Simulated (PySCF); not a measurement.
Timings for C3H7BO2: PBE, B3LYP and more

C3H7BO2 (SMILES OB(O)C1CC1) has 13 atoms, and is taken here as neutral and with spin multiplicity 1. An NMR calculation at the B3LYP/pcSseg-1 level (137 basis functions) needed 8.1 s in PySCF, on 1 thread of an Arm Neoverse V2.

Neighbour distances include: B–O 1.36 to 1.37 Å, C–C 1.48 to 1.52 Å, B–C 1.56 Å, O–H 0.96 Å. NMR calculations, run with PySCF 2.14.0 (with in-house routines). Settings: pcSseg-1 (137 functions); density fitting.

Method  Mean C shielding (ppm)  Mean H shielding (ppm)  HOMO–LUMO gap (eV)  Wall time  Hardware
KT2     179.9                   30.00                   7.15                13 s       1 thread, Arm Neoverse V2
PBE     175.4                   29.94                   7.13                13 s       1 thread, Arm Neoverse V2
B3LYP   176.0                   30.16                   8.78                8.1 s      1 thread, Arm Neoverse V2
PBE0    181.2                   30.01                   9.42                9.4 s      1 thread, Arm Neoverse V1

At the same numerical settings on the same kind of machine, B3LYP took about 0.61 times as long as PBE. A ratio under one can come from fewer iterations or a quieter host. No ratio to PBE is drawn for PBE0, since the runs differ in hardware.

Each time is the wall time of a single run on a shared host, where other jobs can slow it. The results hold for the settings shown, and need not be converged.
